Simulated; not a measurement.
# Timings for CdNH2Br: r²SCAN, CCSD(T) and more

CdNH2Br has 5 atoms, and is taken here as neutral and with spin multiplicity 3, which need not be its ground state. A run at the CCSD(T)/def2-TZVP level (131 basis functions) took 2.7 min, on 2 threads of an Arm Neoverse V2.

Neighbour distances: Cd–Br 2.59 Å, Cd–N 2.10 Å, Cd–H 1.59 Å, N–H 1.01 Å. Single points, run with an electronic-structure code. Settings: unrestricted. Each run used 2 threads of an Arm Neoverse V2.

| Method | Basis | Energy (hartree) | Wall time | Notes |
| --- | --- | --- | --- | --- |
| r²SCAN-D4 | def2-SVP (87 functions) | −2797.41496 | 2.6 s | no search from other starts; core potential |
| HF | STO-3G (52 functions) | −8011.17715 | 0.97 s |  |

No cost ratio is given, since the runs differ in settings.

Another geometry was used too. Neighbour distances: Cd–Br 2.48 Å, Cd–N 2.48 Å, Cd–H 1.66 Å, N–H 1.04 Å. Single point, computed with an electronic-structure code. Settings: def2-TZVP (131 functions); unrestricted; core potential. CCSD(T) (10 frozen orbitals) took 2.7 min on 2 threads of an Arm Neoverse V2. Result: energy −2795.84219 hartree, correlation energy −0.94824 hartree.

The CCSD(T)/def2-TZVP run was launched with `dft run input.yaml --threads 2 --pin off --max-ram 5220MiB --events-out events.jsonl --progress --plain --runs-dir runs`.

Times are wall-clock times, each measured once on a host shared with other jobs, which makes it rough. The times of the program are those of a development build of December 2026. Unless noted, its times include a search for a lower state from other starts. The results hold for the settings shown, and need not be converged.
